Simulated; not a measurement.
# What r²SCAN and CCSD(T) cost for C6H2N2Se

C6H2N2Se (SMILES N#Cc1cc[se]c1C#N) has 11 atoms, and is taken here as neutral and with spin multiplicity 1. A run at the CCSD(T)/def2-SVP level (154 basis functions) needed 1.9 min, on 2 threads of an Arm Neoverse V2. Every run below took under five minutes.

Neighbour distances: C–Se 1.85 to 1.87 Å, C–N 1.17 Å, C–C 1.37 to 1.43 Å, C–H 1.09 Å. Single points, run with an electronic-structure code. Each one ran with 2 threads of an Arm Neoverse V2.
- MP2 (def2-TZVPP, 324 functions; 17 frozen orbitals): 26 s; energy −2738.75236 hartree, correlation energy −1.57077 hartree
- CCSD(T) (def2-SVP, 154 functions; 17 frozen orbitals): 1.9 min; energy −2737.88409 hartree, correlation energy −1.38428 hartree

No ratio is drawn from the two times, since the runs differ in settings.

Another geometry was used too. Neighbour distances: C–Se 1.85 to 1.87 Å, C–N 1.15 Å, C–C 1.36 to 1.42 Å, C–H 1.08 Å. Single point, computed with an electronic-structure code. Settings: def2-SVP (154 functions); no search from other starts. r²SCAN-D4 took 5.4 s on 2 threads of an Arm Neoverse V2. Result: energy −2740.10091 hartree, HOMO–LUMO gap 3.67 eV.

The CCSD(T)/def2-SVP run was launched with `dft run input.yaml --threads 2 --pin off --max-ram 5220MiB --events-out events.jsonl --progress --plain --runs-dir runs`.

Each time is the wall time of a single run on a host shared with other jobs, which makes it rough. The program was a development build of December 2026, and later builds may differ in speed. Unless noted, its times include a search for a lower state from other starts. The results hold for the settings shown, and need not be converged.
